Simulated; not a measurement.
# C2H9GeN at 3 levels of theory: results, times and hardware

C2H9GeN has 13 atoms, and is taken here with a charge of −1 and with spin multiplicity 2. A run at the PBE0-D4/def2-TZVPD level (246 basis functions) finished in 10 s, on 4 threads of an Intel Xeon 6975P-C (Granite Rapids), building on an earlier run. Every run below took under a minute.

Neighbour distances include: Ge–N 1.84 Å, C–N 1.46 Å, C–C 1.52 Å, Ge–H 1.53 to 1.55 Å. Single points, run with an electronic-structure code. Settings: def2-TZVPD (246 functions); unrestricted; no search from other starts; started from an earlier run. Hardware for each run: 4 threads of an Intel Xeon 6975P-C (Granite Rapids).
- PBE-D4: 6.0 s; energy −2212.89100 hartree
- r²SCAN-D4: 11 s; energy −2213.28998 hartree
- PBE0-D4: 10 s; energy −2212.96080 hartree

No ratio to PBE-D4 is drawn for r²SCAN-D4 or PBE0-D4, because of a start from an earlier run. The highest filled level lies above zero in at least one run, where the extra charge is then held only by the finite basis.

The PBE0-D4 run was launched with `dft run in.yaml --threads 4 --pin off --events-out ev --progress --plain --max-ram 3916MiB`.

Times are wall-clock times, each measured once on a host shared with other jobs, which makes it rough. The program was a development build of December 2026, and later builds may differ in speed. The results hold for the settings shown, and need not be converged.
